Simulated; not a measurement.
# The cost of calculations on BGeH5

BGeH5 has 7 atoms, and is taken here with a charge of +1 and with spin multiplicity 2. A run at the CCSDT(Q)/cc-pVTZ level (143 basis functions) took 1.7 min, on one NVIDIA H100 GPU and 2 threads of an AMD EPYC 7R13 (Zen 3).

Neighbour distances: B–Ge 2.21 Å, Ge–H 1.54 Å, B–H 1.20 Å. Single points, computed with an electronic-structure code.

| Method | Basis | Energy (hartree) | Correlation energy (hartree) | Wall time | Hardware | Notes |
| --- | --- | --- | --- | --- | --- | --- |
| PBE | cc-pVTZ (143 functions) | −2104.08763 | – | 2.4 s | 1 × NVIDIA H100 + 2 threads, AMD EPYC 7R13 (Zen 3) | unrestricted |
| r²SCAN | cc-pVTZ (143 functions) | −2104.42944 | – | 3.0 s | 1 × NVIDIA H100 + 2 threads, AMD EPYC 7R13 (Zen 3) | unrestricted |
| HF | cc-pVTZ (143 functions) | −2102.60112 | – | 2.4 s | 1 thread, AMD EPYC 7R13 (Zen 3) | unrestricted |
| B3LYP | cc-pVTZ (143 functions) | −2104.51837 | – | 2.6 s | 1 × NVIDIA H100 + 2 threads, AMD EPYC 7R13 (Zen 3) | unrestricted |
| PBE0 | cc-pVTZ (143 functions) | −2104.15384 | – | 4.3 s | 1 × NVIDIA H100 + 2 threads, AMD EPYC 7R13 (Zen 3) | unrestricted |
| ωB97M-V | cc-pVTZ (143 functions) | −2104.30629 | – | 5.5 s | 1 × NVIDIA H100 + 2 threads, AMD EPYC 7R13 (Zen 3) | unrestricted |
| B2PLYP | cc-pVTZ (143 functions) | −2104.00976 | – | 4.4 s | 1 × NVIDIA H100 + 2 threads, AMD EPYC 7R13 (Zen 3) | 15 frozen orbitals; unrestricted |
| RPA@PBE | cc-pVTZ (143 functions) | −2103.00297 | −0.44336 | 7.0 s | 1 × NVIDIA H100 + 2 threads, AMD EPYC 7R13 (Zen 3) | 15 frozen orbitals; unrestricted |
| MRCISD+Q(9,9) | cc-pVDZ (66 functions) | −2102.72793 | – | 23 s | 1 thread, Arm Neoverse V1 | frozen core; restricted open-shell |
| CCSD(T) | cc-pVTZ (143 functions) | −2102.84699 | −0.24585 | 5.5 s | 1 × NVIDIA H100 + 2 threads, AMD EPYC 7R13 (Zen 3) | 15 frozen orbitals; unrestricted |
| CCSDT(Q) | cc-pVTZ (143 functions) | −2102.84845 | −0.24730 | 1.7 min | 1 × NVIDIA H100 + 2 threads, AMD EPYC 7R13 (Zen 3) | 15 frozen orbitals; unrestricted |

No ratio to PBE/cc-pVTZ is drawn for the higher levels, because of different hardware or settings or searches for a lower state. CCSDT(Q)/cc-pVTZ lies 1.46 millihartree below CCSD(T)/cc-pVTZ.

Another geometry was used too. Neighbour distances: B–Ge 2.06 Å, Ge–H 1.54 Å, B–H 1.19 Å. Single points, computed with an electronic-structure code. Hardware for each run: 1 thread of an Arm Neoverse V2.

| Method | Basis | Energy (hartree) | Correlation energy (hartree) | Wall time | Notes |
| --- | --- | --- | --- | --- | --- |
| PBE | cc-pVDZ (66 functions) | −2104.00691 | – | 6.0 s | unrestricted |
| MP2 | STO-3G (28 functions) | −2078.75038 | −0.06799 | 0.12 s | 15 frozen orbitals; restricted open-shell; no search from other starts |

No cost ratio is given, since the runs differ in settings.

The CCSDT(Q)/cc-pVTZ run was launched with `dft run in.yaml --threads 2 --pin off --events-out ev --progress --plain --max-ram 24576MiB --backend cuda --devices 0, --max-vram 18GiB`.

Times are wall-clock times, each measured once on a host shared with other jobs, which makes it rough. Other jobs may have used the GPU too. The times of the program are those of a development build of December 2026. Unless noted, its times include a search for a lower state from other starts. The results hold for the settings shown, and need not be converged.
